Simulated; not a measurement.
# What PBEsol and HSE06 cost for Y3Sc5O12

The system is a periodic cell of composition Y3Sc5O12. A run at the HSE06 level (80 atoms, 1×1×1 shifted k mesh) finished in 37 s, on one NVIDIA H100 GPU and 4 threads of an AMD EPYC 7R13 (Zen 3). Every run below took under a minute.

Cell: 80 atoms, space group P1, edges of 10.076 Å, angles of 90°, 12.79 Å³ per atom. Single point with forces, populations and analysis of states, computed with an electronic-structure code. Settings: plane waves to 420 eV with PAW; a 1×1×1 shifted k mesh; no spin polarisation; symmetry off. HSE06 took 37 s on one NVIDIA H100 GPU and 4 threads of an AMD EPYC 7R13 (Zen 3). Result: gap 6.11 eV, largest force 0.069 eV/Å.

Starting cell: 80 atoms, space group P1, edges of 10.075 Å, angles of 90°, 12.78 Å³ per atom. Relaxation of the atoms and part of the cell, run with an electronic-structure code. Further output: populations. Settings: plane waves to 420 eV with PAW; a 1×1×1 shifted k mesh; no spin polarisation; symmetry off. PBEsol took 11 s on one NVIDIA H100 GPU and 4 threads of an AMD EPYC 7R13 (Zen 3). Result: relaxed volume 12.79 Å³/atom, gap 4.29 eV.

The HSE06 run was launched with `dft run in.yaml --threads 4 --pin off --max-ram 42750MiB --runs-dir r --events-out ev --progress --plain --backend cuda --devices 0, --max-vram 37GiB`.

Times are wall-clock times, each measured once on a host shared with other jobs, which makes it rough. Other jobs may have used the GPU too. The program was a development build of December 2026, and later builds may differ in speed. Gaps are read on the k mesh, which can miss the band edges. The results hold for the settings shown, and need not be converged.
